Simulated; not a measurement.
# What PBE and PBE0 cost for Si6N8

Si6N8 has 14 atoms, and is taken here with a charge of +1 and with spin multiplicity 2. A run at the PBE0-D4/def2-SVP level (220 basis functions) finished in 44 s, on 4 threads of an Arm Neoverse V2. Every run below took under five minutes.

Neighbour distances: Si–Si 2.71 Å, Si–N 1.60 to 1.83 Å, N–N 1.51 Å. Single points, computed with an electronic-structure code. Settings: def2-SVP (220 functions); unrestricted; no search from other starts. Each run used 4 threads of an Arm Neoverse V2.

| Method | Energy (hartree) | Wall time | Notes |
| --- | --- | --- | --- |
| PBE-D4 | −2172.34705 | 31 s | started from an earlier run |
| B97M-V | −2173.12975 | 2.0 min | started from an earlier run |
| PBE0-D4 | −2172.44551 | 44 s |  |

No ratio to PBE-D4 is drawn for B97M-V or PBE0-D4, because of different settings or a start from an earlier run. ⟨S²⟩ of the unrestricted determinant reaches 1.86, against 0.75 for a pure spin state.

The PBE0-D4 run was launched with `dft run in.yaml --threads 4 --pin off --events-out ev --progress --plain --max-ram 6963MiB`.

Times are wall-clock times, each measured once on a host shared with other jobs, which makes it rough. The program was a development build of December 2026, and later builds may differ in speed. The results hold for the settings shown, and need not be converged.
